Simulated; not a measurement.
# C4H9ClMg at 2 levels of theory: results, times and hardware

C4H9ClMg has 15 atoms, and is taken here as neutral and with spin multiplicity 1. A run at the r²SCAN-D4/def2-SVP level (137 basis functions) took 4.2 s, on 2 threads of an Arm Neoverse V1. Every run below took under ten seconds.

Neighbour distances include: Mg–Cl 2.33 Å, C–Cl 1.88 Å, Mg–C 2.08 Å, C–C 1.51 to 1.52 Å. Single points, run with an electronic-structure code. Each one ran with 2 threads of an Arm Neoverse V1.

| Method | Basis | Energy (hartree) | Wall time | Notes |
| --- | --- | --- | --- | --- |
| r²SCAN-D4 | def2-SVP (137 functions) | −817.61261 | 4.2 s | no search from other starts |
| HF | STO-3G (47 functions) | −806.57745 | 0.28 s |  |

No cost ratio is given, since the runs differ in settings.

The r²SCAN-D4/def2-SVP run was launched with `dft run input.yaml --threads 2 --pin off --max-ram 4350MiB --events-out events.jsonl --progress --plain --runs-dir runs`.

Each time is the wall time of a single run on a shared host, where other jobs can slow it. The times of the program are those of a development build of December 2026. Unless noted, its times include a search for a lower state from other starts. Results belong to these settings; their convergence is not shown here.
